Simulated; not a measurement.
What HF and r²SCAN cost for C5H10BP

C5H10BP has 17 atoms, and is taken here as neutral and with spin multiplicity 1. A run at the r²SCAN-D4/def2-SVP level (152 basis functions) needed 2.4 s, on 4 threads of an Arm Neoverse V1. Every run below took under ten seconds.

Neighbour distances include: B–P 1.87 Å, C–C 1.53 to 1.88 Å, B–C 1.55 Å, P–H 1.38 Å. Single points, run with an electronic-structure code. Each run used 4 threads of an Arm Neoverse V1.

Method     Basis                     Energy (hartree)  Wall time  Notes
r²SCAN-D4  def2-SVP (152 functions)  −562.22352        2.4 s      no search from other starts
HF         STO-3G (49 functions)     −554.07447        0.22 s

No ratio is drawn from the two times, since the runs differ in settings.

The r²SCAN-D4/def2-SVP run was launched with:
    dft run input.yaml --threads 4 --pin off --max-ram 7830MiB --events-out events.jsonl --progress --plain --runs-dir runs

Times are wall-clock times, each measured once on a shared host, where other jobs can slow it. The program was a development build of December 2026, and later builds may differ in speed. Unless noted, its times include a search for a lower state from other starts. The results hold for the settings shown, and need not be converged.
